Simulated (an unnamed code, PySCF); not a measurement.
How long does CCSD(T) take for C3H5B2FO?

C3H5B2FO (SMILES C=C1CBOB1F) has 12 atoms, and is taken here as neutral and with spin multiplicity 1. A run at the CCSD(T)/def2-SVP level (123 basis functions) needed 28 s in the unnamed code, on 2 threads of an Arm Neoverse V1.

Neighbour distances include: B–F 1.33 Å, B–O 1.39 to 1.40 Å, C–C 1.35 to 1.52 Å, B–C 1.56 to 1.59 Å. Single points, run with the unnamed code. Each one ran with 2 threads of an Arm Neoverse V1.

Method   Basis                       Energy (hartree)  Correlation energy (hartree)  Wall time  Notes
MP2      def2-TZVPP (287 functions)  −341.61414        −1.14223                      11 s       7 frozen orbitals
CCSD(T)  def2-SVP (123 functions)    −341.06761        −0.99088                      28 s       7 frozen orbitals

No ratio is drawn from the two times, since the runs differ in settings.

Another geometry was used too. Neighbour distances include: B–F 1.32 Å, B–O 1.36 to 1.37 Å, C–C 1.33 to 1.52 Å, B–C 1.57 to 1.60 Å. NMR calculation with field gradients and fields on a grid, run with PySCF 2.14.0 (with in-house routines). Settings: pcSseg-1 (144 functions); density fitting; PBE0. Result: mean C shielding 79.9 ppm, mean H shielding 27.04 ppm, HOMO–LUMO gap 6.63 eV.

Neighbour distances include: B–F 1.32 Å, B–O 1.36 to 1.37 Å, C–C 1.33 to 1.52 Å, B–C 1.57 to 1.60 Å. Single point, run with the unnamed code. Settings: def2-SVP (123 functions); no search from other starts. r²SCAN-D4 took 3.3 s on 2 threads of an Arm Neoverse V1. Result: energy −341.79001 hartree.

The CCSD(T)/def2-SVP run was launched with:
    dft run input.yaml --threads 2 --pin off --max-ram 4350MiB --events-out events.jsonl --progress --plain --runs-dir runs

Each time is the wall time of a single run on a shared host, where other jobs can slow it. The times of the unnamed code are those of a development build of December 2026. Unless noted, its times include a search for a lower state from other starts. The results hold for the settings shown, and need not be converged.
